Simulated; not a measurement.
# How long does HSE06 take for C64H?

The system is a supercell of composition C64H with a charge of −1 per cell. A run at the HSE06 level (65 atoms, 1×1×1 shifted k mesh) took 30 s, on one NVIDIA H100 GPU and 2 threads of an AMD EPYC 7R13 (Zen 3).

Cell: 65 atoms, edges of 7.108 Å, angles of 90°, 5.52 Å³ per atom. Single points with forces, populations and analysis of states, computed with an electronic-structure code. Settings: a 1×1×1 shifted k mesh; no spin polarisation; symmetry off. Hardware for each run: one NVIDIA H100 GPU and 2 threads of an AMD EPYC 7R13 (Zen 3).

| Method | Basis | Gap (eV) | Largest force (eV/Å) | Wall time |
| --- | --- | --- | --- | --- |
| LDA | PAW, 420 eV | 1.75 | 0.089 | 10 s |
| PBE | PAW, 420 eV | 1.86 | 0.044 | 4.2 s |
| r²SCAN | PAW, 500 eV | 2.09 | 0.091 | 10 s |
| HSE06 | PAW, 420 eV | – | 0.098 | 30 s |

No ratio to PBE is drawn for r²SCAN or HSE06, because of different settings or a GPU on a shared host. At one k point in this cell, the results of HSE06 may be off. A busy host probably lengthened the runs of LDA, r²SCAN and HSE06.

The HSE06 run was launched with `dft run in.yaml --threads 2 --pin off --max-ram 30400MiB --runs-dir r --events-out ev --progress --plain --backend cuda --devices 0, --max-vram 18GiB`.

Times are wall-clock times, each measured once on a host shared with other jobs, which makes it rough. Other jobs may have used the GPU too. The program was a development build of December 2026, and later builds may differ in speed. Gaps lie between the cell's highest filled and lowest empty level on the k mesh. The 1×1×1 mesh is coarse, and a denser one would cost more. The results hold for the settings shown, and need not be converged.
